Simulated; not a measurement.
# Timings for C2H2LiNaSi: HF and r²SCAN

C2H2LiNaSi (SMILES [Li][C]#C[SiH2][Na]) has 7 atoms, and is taken here as neutral and with spin multiplicity 1. A run at the r²SCAN-D4/def2-SVP level (80 basis functions) finished in 1.4 s, on 2 threads of an Arm Neoverse V2.

Neighbour distances include: Na–Si 2.74 Å, Si–C 1.86 Å, C–C 1.22 Å, Li–C 1.84 Å. Single points, computed with an electronic-structure code. Hardware for each run: 2 threads of an Arm Neoverse V2.
- r²SCAN-D4 (def2-SVP, 80 functions; no search from other starts): 1.4 s; energy −536.32104 hartree
- HF (STO-3G, 35 functions): 0.10 s; energy −528.64914 hartree

No ratio is drawn from the two times, since the runs differ in settings.

The r²SCAN-D4/def2-SVP run was launched with `dft run input.yaml --threads 2 --pin off --max-ram 4350MiB --events-out events.jsonl --progress --plain --runs-dir runs`.

Each time is the wall time of a single run on a shared host, where other jobs can slow it. The program was a development build of December 2026, and later builds may differ in speed. Unless noted, its times include a search for a lower state from other starts. The results hold for the settings shown, and need not be converged.
